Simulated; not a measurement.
# Ca27F55: results and run times by method

The system is a supercell of composition Ca27F55 with a charge of −1 per cell. A run at the HSE06 level (82 atoms, 1×1×1 k mesh) finished in 83 s, on 8 threads of an Intel Xeon Platinum 8488C (Sapphire Rapids). Every run below took under five minutes.

Cell: 82 atoms, edges of 11.692 Å, angles of 60°, 13.78 Å³ per atom. Single points with forces, run with an electronic-structure code. Settings: no spin polarisation. Hardware for each run: 8 threads of an Intel Xeon Platinum 8488C (Sapphire Rapids).
- PBE (plane waves to 420 eV with PAW (an earlier set); 1×1×1 shifted mesh): 11 s; gap 6.50 eV, largest force 0.015 eV/Å
- r²SCAN (plane waves to 500 eV with PAW (an earlier set); 1×1×1 mesh): 9.1 s; gap 6.91 eV, largest force 0.044 eV/Å
- HSE06 (plane waves to 420 eV with PAW (an earlier set); 1×1×1 mesh): 83 s; gap 8.30 eV, largest force 0.046 eV/Å

No ratio to PBE is drawn for r²SCAN or HSE06, since the runs differ in settings.

The HSE06 run was launched with `dft run input.yaml --threads 8 --pin off --max-ram 19783MiB --backend cpu --events-out ev --progress --plain --runs-dir out`.

Times are wall-clock times, each measured once on a shared host, where other jobs can slow it. The program was a development build of December 2026, and later builds may differ in speed. Gaps lie between the cell's highest filled and lowest empty level on the k mesh. Results belong to these settings; their convergence is not shown here.
